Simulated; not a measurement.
How long does HSE06 take for HfMoSb4?

The system is a crystal of composition HfMoSb4. A run at the HSE06 level (6 atoms, 4×4×2 k mesh) took 2.7 min, on 4 threads of an Arm Neoverse V2. Every run below took under five minutes.

Cell: 6 atoms, space group Cm, edges of 5.473, 5.473 and 8.439 Å, angles of 117.8°, 117.8° and 39.2°, 23.11 Å³ per atom. Single points with forces and stress, run with an electronic-structure code. Settings: no spin polarisation. Each run used 4 threads of an Arm Neoverse V2.

Method  Basis        k mesh  Gap (eV)  Pressure (GPa)  Largest force (eV/Å)  Wall time  Notes
PBE     PAW, 420 eV  8×8×4   0.07      1.3             0.186                 24 s       also bands on a path
r²SCAN  PAW, 500 eV  8×8×4   0.13      0.0             0.002                 41 s       also bands on a path
HSE06   PAW, 420 eV  4×4×2   0.31      −1.9            0.241                 2.7 min    also bands on a path
PBE0    PAW, 420 eV  4×4×2   0.82      −2.1            0.262                 85 s

No ratio to PBE is drawn for r²SCAN, HSE06 or PBE0, since the runs differ in settings.

Starting cell: 6 atoms, space group Cm, edges of 5.509, 5.509 and 8.460 Å, angles of 117.8°, 117.8° and 38.9°, 23.36 Å³ per atom. Relaxations of cell and atoms, computed with an electronic-structure code. Settings: an 8×8×4 k mesh; no spin polarisation. Hardware for each run: 4 threads of an Arm Neoverse V2.

Method  Basis        Relaxed volume (Å³/atom)  Gap (eV)  Wall time  Notes
LDA     PAW, 420 eV  21.92                     none      95 s
r²SCAN  PAW, 500 eV  23.11                     0.13      3.3 min    also fields on a grid

No cost ratio is given, since the runs differ in settings.

The HSE06 run was launched with:
    dft run input.yaml --threads 4 --pin off --max-ram 5529MiB --backend cpu --events-out ev --progress --plain --runs-dir out

Each time is the wall time of a single run on a host shared with other jobs, which makes it rough. The times of the program are those of a development build of December 2026. Gaps are read on the k mesh, which can miss the band edges. Results belong to these settings; their convergence is not shown here.
